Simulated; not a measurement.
# Timings for CH6FNSi3: r²SCAN, CCSD(T) and more

CH6FNSi3 (SMILES N#C[SiH](F)[SiH2][SiH3]) has 12 atoms, and is taken here as neutral and with spin multiplicity 1. A run at the CCSD(T)/def2-SVP level (126 basis functions) took 10 s, on 2 threads of an Intel Xeon 6975P-C (Granite Rapids). Every run below took under a minute.

Neighbour distances include: Si–Si 2.34 to 2.35 Å, Si–F 1.63 Å, Si–C 1.86 Å, C–N 1.16 Å. Single points, run with an electronic-structure code. Each run used 2 threads of an Intel Xeon 6975P-C (Granite Rapids).

| Method | Basis | Energy (hartree) | Correlation energy (hartree) | Wall time | Notes |
| --- | --- | --- | --- | --- | --- |
| MP2 | def2-TZVPP (303 functions) | −1063.17225 | −0.95036 | 11 s | 18 frozen orbitals |
| CCSD(T) | def2-SVP (126 functions) | −1062.50994 | −0.84064 | 10 s | 18 frozen orbitals |

No cost ratio is given, since the runs differ in settings.

Another geometry was used too. Neighbour distances include: Si–Si 2.31 to 2.32 Å, Si–F 1.62 Å, Si–C 1.87 Å, C–N 1.15 Å. Single point, run with an electronic-structure code. Settings: def2-SVP (126 functions); no search from other starts. r²SCAN-D4 took 1.6 s on 2 threads of an Intel Xeon 6975P-C (Granite Rapids). Result: energy −1064.21679 hartree, HOMO–LUMO gap 5.67 eV.

The CCSD(T)/def2-SVP run was launched with `dft run input.yaml --threads 2 --pin off --max-ram 5220MiB --events-out events.jsonl --progress --plain --runs-dir runs`.

Times are wall-clock times, each measured once on a shared host, where other jobs can slow it. The times of the program are those of a development build of December 2026. Unless noted, its times include a search for a lower state from other starts. Results belong to these settings; their convergence is not shown here.
